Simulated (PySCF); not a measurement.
# The cost of calculations on PH2S

PH2S (SMILES P[S-]) has 4 atoms, and is taken here with a charge of −1 and with spin multiplicity 1. A run at the CCSD(T)/ma-def2-TZVP level (94 basis functions) finished in 13 s in PySCF, on 1 thread of an Arm Neoverse V1.

Neighbour distances: P–S 2.08 Å, P–H 1.45 Å. Single points, run with PySCF 2.14.0 (with in-house routines). Settings: ma-def2-TZVP (94 functions). Each one ran with 1 thread of an Arm Neoverse V1.
- HF (density fitting): 0.32 s; energy −739.48811 hartree, HOMO–LUMO gap 7.57 eV
- B3LYP-D3(BJ) (density fitting): 0.87 s; energy −740.86867 hartree, HOMO–LUMO gap 3.58 eV
- MP2 (10 frozen orbitals): 1.3 s; energy −739.81954 hartree, correlation energy −0.33140 hartree
- CCSD(T) (10 frozen orbitals): 13 s; energy −739.87241 hartree, correlation energy −0.38426 hartree

No ratio to HF is drawn for B3LYP-D3(BJ), MP2 or CCSD(T), because of different settings or a very short run. MP2 gives 86 % of the correlation energy of CCSD(T).

Times are wall-clock times, each measured once on a host shared with other jobs, which makes it rough. The results hold for the settings shown, and need not be converged.
